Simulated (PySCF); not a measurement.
# C3H5NSe at 3 levels of theory: results, times and hardware

C3H5NSe (SMILES N#CCC[SeH]) has 10 atoms, and is taken here as neutral and with spin multiplicity 1. A TDDFT calculation at the PBE0/def2-SVPD level (161 basis functions) needed 14 s in PySCF, on 1 thread of an Intel Xeon Platinum 8488C (Sapphire Rapids). Every run below took under a minute.

Neighbour distances include: C–Se 1.97 Å, C–N 1.14 Å, C–C 1.44 to 1.53 Å, Se–H 1.45 Å. TDDFT calculations with polarisability, computed with PySCF 2.14.0 (with in-house routines). Settings: density fitting.
- BLYP (6-31G, 73 functions; 3 singlets and 2 triplets): 11 s on 1 thread of an Intel Xeon Platinum 8259CL (Cascade Lake); lowest singlet excitation 4.76 eV, HOMO–LUMO gap 4.53 eV
- PBE0 (def2-SVPD, 161 functions; 6 singlets and 2 triplets): 14 s on 1 thread of an Intel Xeon Platinum 8488C (Sapphire Rapids); lowest singlet excitation 4.84 eV, HOMO–LUMO gap 6.37 eV
- WP04 (def2-SVPD, 161 functions; 6 singlets; continuum solvent, chloroform): 13 s on 1 thread of an Intel Xeon Platinum 8488C (Sapphire Rapids); lowest singlet excitation 4.85 eV, HOMO–LUMO gap 5.52 eV

No ratio to BLYP/6-31G is drawn for PBE0/def2-SVPD or WP04/def2-SVPD, since the runs differ in hardware and settings.

Times are wall-clock times, each measured once on a shared host, where other jobs can slow it. The results hold for the settings shown, and need not be converged.
